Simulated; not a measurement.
# The cost of calculations on CrFeS2

The system is a crystal of composition CrFeS2. A run at the r²SCAN level (4 atoms, 12×12×8 k mesh) finished in 61 s, on 1 thread of an AMD EPYC (Zen 3). Every run below took under five minutes.

Cell: 4 atoms, space group P-3m1, edges of 3.293, 3.293 and 5.316 Å, angles of 90°, 90° and 120°, 12.48 Å³ per atom. Single points with forces and stress, run with an electronic-structure code. Settings: a 12×12×8 k mesh; no spin polarisation. Each one ran with 1 thread of an AMD EPYC (Zen 3).

| Method | Basis | Gap (eV) | Pressure (GPa) | Largest force (eV/Å) | Wall time |
| --- | --- | --- | --- | --- | --- |
| PBE | PAW, 420 eV | none | 0.5 | 0.046 | 16 s |
| r²SCAN | PAW, 500 eV | none | −0.2 | 0.087 | 61 s |

No cost ratio is given, since the runs differ in settings.

The r²SCAN run was launched with `dft run input.yaml --threads 1 --pin off --max-ram 2560MiB --backend cpu --events-out ev --progress --plain --runs-dir out`.

Each time is the wall time of a single run on a shared host, where other jobs can slow it. The times of the program are those of a development build of December 2026. Results belong to these settings; their convergence is not shown here.
